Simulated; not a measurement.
# Te3 at 3 levels of theory: results, times and hardware

Te3 has 3 atoms, and is taken here as neutral and with spin multiplicity 3, which need not be its ground state. A run at the PBE0-D4/def2-TZVP level (150 basis functions) took 11 s, on 4 threads of an Arm Neoverse V1.

Neighbour distances: Te–Te 2.70 to 2.85 Å. Single points, run with an electronic-structure code. Settings: def2-TZVP (150 functions); unrestricted; no search from other starts; core potential. Hardware for each run: 4 threads of an Arm Neoverse V1.
- PBE-D4 (started from an earlier run): 2.9 s; energy −804.09111 hartree
- r²SCAN-D4 (started from an earlier run): 6.5 s; energy −804.41259 hartree
- PBE0-D4: 11 s; energy −804.13304 hartree

No ratio to PBE-D4 is drawn for r²SCAN-D4 or PBE0-D4, because of different settings or a start from an earlier run.

The PBE0-D4 run was launched with `dft run in.yaml --threads 4 --pin off --events-out ev --progress --plain --max-ram 3916MiB`.

Times are wall-clock times, each measured once on a host shared with other jobs, which makes it rough. The program was a development build of December 2026, and later builds may differ in speed. The results hold for the settings shown, and need not be converged.
